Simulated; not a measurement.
# CH5AlBe at 2 levels of theory: results, times and hardware

CH5AlBe has 8 atoms, and is taken here as neutral and with spin multiplicity 1. A run at the r²SCAN-D4/def2-SVP level (66 basis functions) needed 1.1 s, on 2 threads of an Intel Xeon Platinum 8259CL (Cascade Lake). Every run below took under ten seconds.

Neighbour distances include: Al–C 1.97 Å, Be–Al 2.61 Å, Be–C 1.69 Å, Al–H 1.56 Å. Single points, run with an electronic-structure code. Each run used 2 threads of an Intel Xeon Platinum 8259CL (Cascade Lake).
- r²SCAN-D4 (def2-SVP, 66 functions; no search from other starts): 1.1 s; energy −298.05822 hartree
- HF (STO-3G, 24 functions): 0.10 s; energy −293.74404 hartree

No cost ratio is given, since the runs differ in settings.

The r²SCAN-D4/def2-SVP run was launched with `dft run input.yaml --threads 2 --pin off --max-ram 4350MiB --events-out events.jsonl --progress --plain --runs-dir runs`.

Times are wall-clock times, each measured once on a shared host, where other jobs can slow it. The times of the program are those of a development build of December 2026. Unless noted, its times include a search for a lower state from other starts. Results belong to these settings; their convergence is not shown here.
